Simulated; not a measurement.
# Si19H26O: results and run times by method

Si19H26O has 46 atoms, and is taken here as neutral and with spin multiplicity 3, which need not be its ground state. A run at the PBE0-D4/def2-TZVP level (890 basis functions) needed 18 s, on one NVIDIA H100 GPU and 2 threads of an AMD EPYC 7R13 (Zen 3). Every run below took under a minute.

Neighbour distances: Si–Si 2.35 to 2.38 Å, Si–O 1.57 Å, Si–H 1.51 Å. Single points, run with an electronic-structure code. Settings: def2-TZVP (890 functions); unrestricted; no search from other starts; density fitting. Each one ran with one NVIDIA H100 GPU and 2 threads of an AMD EPYC 7R13 (Zen 3).

| Method | Energy (hartree) | Wall time | Notes |
| --- | --- | --- | --- |
| PBE-D4 | −5588.73428 | 7.5 s | started from an earlier run |
| PBE0-D4 | −5589.26198 | 18 s |  |

No ratio is drawn from the two times, since the runs differ in settings.

The PBE0-D4 run was launched with `dft run in.yaml --threads 2 --pin off --events-out ev --progress --plain --max-ram 22528MiB --backend cuda --devices 0, --max-vram 18GiB`.

Times are wall-clock times, each measured once on a shared host, where other jobs can slow it. Other jobs may have used the GPU too. The program was a development build of December 2026, and later builds may differ in speed. The results hold for the settings shown, and need not be converged.
